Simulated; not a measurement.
# The cost of calculations on BSi71N96

The system is a supercell of composition BSi71N96. A run at the r²SCAN level (168 atoms, 1×1×1 k mesh) took 47 s, on 8 threads of an Intel Xeon 6975P-C (Granite Rapids). Every run below took under a minute.

Cell: 168 atoms, edges of 13.273, 13.273 and 11.705 Å, angles of 90°, 90° and 120°, 10.63 Å³ per atom. Single points with forces, run with an electronic-structure code. Settings: a 1×1×1 k mesh; spin-polarised; total moment held. Hardware for each run: 8 threads of an Intel Xeon 6975P-C (Granite Rapids).

| Method | Basis | Gap (eV) | Largest force (eV/Å) | Net moment (μB) | Wall time | Notes |
| --- | --- | --- | --- | --- | --- | --- |
| PBE | PAW (an earlier set), 420 eV | 0.05 | 0.048 | 1.00 | 18 s | started from an earlier run |
| r²SCAN | PAW (an earlier set), 500 eV | 0.09 | 0.445 | 1.00 | 47 s |  |

No ratio is drawn from the two times, since the runs differ in settings.

The r²SCAN run was launched with `dft run input.yaml --threads 8 --pin off --max-ram 19783MiB --backend cpu --events-out ev --progress --plain --runs-dir out`.

Each time is the wall time of a single run on a host shared with other jobs, which makes it rough. The program was a development build of December 2026, and later builds may differ in speed. With spin, its times can include a search for a lower state. Gaps lie between the cell's highest filled and lowest empty level on the k mesh. Results belong to these settings; their convergence is not shown here.
